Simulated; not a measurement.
# C3H4F2O2S at 3 levels of theory: results, times and hardware

C3H4F2O2S (SMILES O=S1(=O)CCC1(F)F) has 12 atoms, and is taken here as neutral and with spin multiplicity 1. A run at the CCSD(T)/def2-SVP level (136 basis functions) needed 32 s, on 4 threads of an Arm Neoverse V1.

Neighbour distances include: S–O 1.46 Å, C–S 1.85 to 1.91 Å, C–F 1.33 to 1.34 Å, C–C 1.54 to 1.55 Å. Single points, computed with an electronic-structure code. Hardware for each run: 4 threads of an Arm Neoverse V1.
- MP2 (def2-TZVPP, 315 functions; 12 frozen orbitals): 8.4 s; energy −863.85276 hartree, correlation energy −1.65420 hartree
- CCSD(T) (def2-SVP, 136 functions; 12 frozen orbitals): 32 s; energy −862.79333 hartree, correlation energy −1.36311 hartree

No ratio is drawn from the two times, since the runs differ in settings.

Another geometry was used too. Neighbour distances include: S–O 1.43 Å, C–S 1.84 to 1.89 Å, C–F 1.34 Å, C–C 1.53 Å. Single point, computed with an electronic-structure code. Settings: def2-SVP (136 functions); no search from other starts. r²SCAN-D4 took 2.0 s on 4 threads of an Arm Neoverse V1. Result: energy −864.22891 hartree.

The CCSD(T)/def2-SVP run was launched with `dft run input.yaml --threads 4 --pin off --max-ram 7830MiB --events-out events.jsonl --progress --plain --runs-dir runs`.

Each time is the wall time of a single run on a shared host, where other jobs can slow it. The times of the program are those of a development build of December 2026. Unless noted, its times include a search for a lower state from other starts. The results hold for the settings shown, and need not be converged.
